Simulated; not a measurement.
# What PBE and CCSD(T) cost for C4Sc

C4Sc has 5 atoms, and is taken here as neutral and with spin multiplicity 4, which need not be its ground state. A run at the CCSD(T)/def2-TZVPP level (188 basis functions) took 83 s, on 4 threads of an Intel Xeon 6975P-C (Granite Rapids), building on an earlier run.

Neighbour distances: Sc–C 2.23 to 2.25 Å, C–C 1.31 to 1.33 Å. Single points, run with an electronic-structure code. Settings: unrestricted; no search from other starts. Each run used 4 threads of an Intel Xeon 6975P-C (Granite Rapids).

| Method | Basis | Energy (hartree) | Correlation energy (hartree) | Wall time | Notes |
| --- | --- | --- | --- | --- | --- |
| BLYP-D4 | def2-TZVP (169 functions) | −912.89803 | – | 2.9 s | started from an earlier run |
| PBE-D4 | def2-TZVP (169 functions) | −912.50277 | – | 2.4 s | started from an earlier run |
| r²SCAN-D4 | def2-TZVP (169 functions) | −912.79224 | – | 8.0 s | started from an earlier run |
| HF | STO-3G (38 functions) | −901.45565 | – | 0.25 s |  |
| PBE0-D4 | def2-TZVP (169 functions) | −912.52568 | – | 6.5 s | started from an earlier run |
| r²SCAN0-D4 | def2-TZVP (169 functions) | −912.74654 | – | 12 s | started from an earlier run |
| MP2 | def2-TZVP (169 functions) | −911.82271 | −0.78958 | 4.0 s | 9 frozen orbitals; started from an earlier run |
| CCSD(T) | def2-TZVPP (188 functions) | −911.93068 | −0.89585 | 83 s | 9 frozen orbitals; started from an earlier run |

No ratio to PBE-D4/def2-TZVP is drawn for the higher levels, because of different settings or a start from an earlier run. ⟨S²⟩ of the unrestricted determinant reaches 4.24, against 3.75 for a pure spin state. The T1 diagnostic reaches 0.054, so coupled cluster is less dependable here than usual.

The CCSD(T)/def2-TZVPP run was launched with `dft run in.yaml --threads 4 --pin off --events-out ev --progress --plain --max-ram 8704MiB`.

Times are wall-clock times, each measured once on a host shared with other jobs, which makes it rough. The times of the program are those of a development build of December 2026. Results belong to these settings; their convergence is not shown here.
